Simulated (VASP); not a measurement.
# Timings for KScSb3: PBE and HSE06

The system is a crystal of composition KScSb3. A run at the HSE06 level (5 atoms, 2×2×2 k mesh) finished in 10 min in VASP, with 1 MPI rank on an AMD EPYC 7R13 (Zen 3).

Cell: 5 atoms, space group Pm-3m, edges of 4.927 Å, angles of 90°, 23.91 Å³ per atom. Single points, computed with VASP 6.6.1. Settings: no spin polarisation.

| Method | Basis | k mesh | Gap (eV) | Pressure (GPa) | Wall time | Hardware | Notes |
| --- | --- | --- | --- | --- | --- | --- | --- |
| PBE | PAW (K_sv, Sb, Sc_sv), 500 eV | 4×4×4 | none | 25.6 | 37 s | 1 MPI rank, Intel Xeon (Emerald Rapids) | also fields on a grid |
| HSE06 | PAW (K_sv, Sb, Sc_sv), 400 eV | 2×2×2 | none | 24.3 | 10 min | 1 MPI rank, AMD EPYC 7R13 (Zen 3) |  |

No ratio is drawn from the two times, since the runs differ in hardware and settings. The time of HSE06 includes a first step with PBE, which took 8.0 s. A busy host probably lengthened the run of HSE06.

Each step of the HSE06 run was launched with `mpirun -np 1 vasp_std > vasp.out`.

Each time is the wall time of a single run on a host shared with other jobs, which makes it rough. The 2×2×2 mesh is coarse, and a denser one would cost more. The results hold for the settings shown, and need not be converged.
